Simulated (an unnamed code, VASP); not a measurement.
# Timings for LiO: PBEsol and r²SCAN

The system is a crystal of composition LiO. A run at the r²SCAN level (2 atoms, 7×7×7 k mesh) finished in 16 s in VASP, with 1 MPI rank on an Intel Xeon Platinum 8375C (Ice Lake).

Starting cell: 2 atoms, space group F-43m, edges of 3.316 Å, angles of 60°, 12.89 Å³ per atom. Relaxation of cell and atoms, run with the unnamed code. Further output: populations and fields on a grid. Settings: plane waves to 420 eV with PAW; a 16×16×16 k mesh; spin-polarised; PBEsol. Result: relaxed volume 10.66 Å³/atom, no gap, net moment 1.00 μB.

Another cell: 2 atoms, space group F-43m, edges of 3.061 Å, angles of 60°, 10.14 Å³ per atom. Single point, computed with VASP 6.6.1. Settings: plane waves to 520 eV with PAW (Li_sv, O); a 7×7×7 k mesh; no spin polarisation. r²SCAN took 16 s with 1 MPI rank on an Intel Xeon Platinum 8375C (Ice Lake). Result: no gap.

The time of r²SCAN includes a first step with PBE, which took 3.2 s.

Each step of the r²SCAN run was launched with `mpirun -np 1 vasp_std > vasp.out`.

Each time is the wall time of a single run on a shared host, where other jobs can slow it. The unnamed code was a development build of December 2026. The results hold for the settings shown, and need not be converged.
